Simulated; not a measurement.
The cost of calculations on C4H10GaN

C4H10GaN has 16 atoms, and is taken here as neutral and with spin multiplicity 1. A run at the r²SCAN-D4/def2-SVP level (152 basis functions) took 2.3 s, on 4 threads of an Arm Neoverse V1. Every run below took under ten seconds.

Neighbour distances include: Ga–N 1.92 Å, C–N 1.43 Å, C–C 1.50 to 1.51 Å, N–H 1.02 Å. No bond of normal length joins CH4 and C3H6GaN, which come within 2.78 Å. Single points, run with an electronic-structure code. Hardware for each run: 4 threads of an Arm Neoverse V1.

Method     Basis                     Energy (hartree)  Wall time  Notes
r²SCAN-D4  def2-SVP (152 functions)  −2137.47507       2.3 s      no search from other starts
HF         STO-3G (53 functions)     −2109.98006       0.90 s

No ratio is drawn from the two times, since the runs differ in settings.

The r²SCAN-D4/def2-SVP run was launched with:
    dft run input.yaml --threads 4 --pin off --max-ram 7830MiB --events-out events.jsonl --progress --plain --runs-dir runs

Each time is the wall time of a single run on a shared host, where other jobs can slow it. The program was a development build of December 2026, and later builds may differ in speed. Unless noted, its times include a search for a lower state from other starts. Results belong to these settings; their convergence is not shown here.
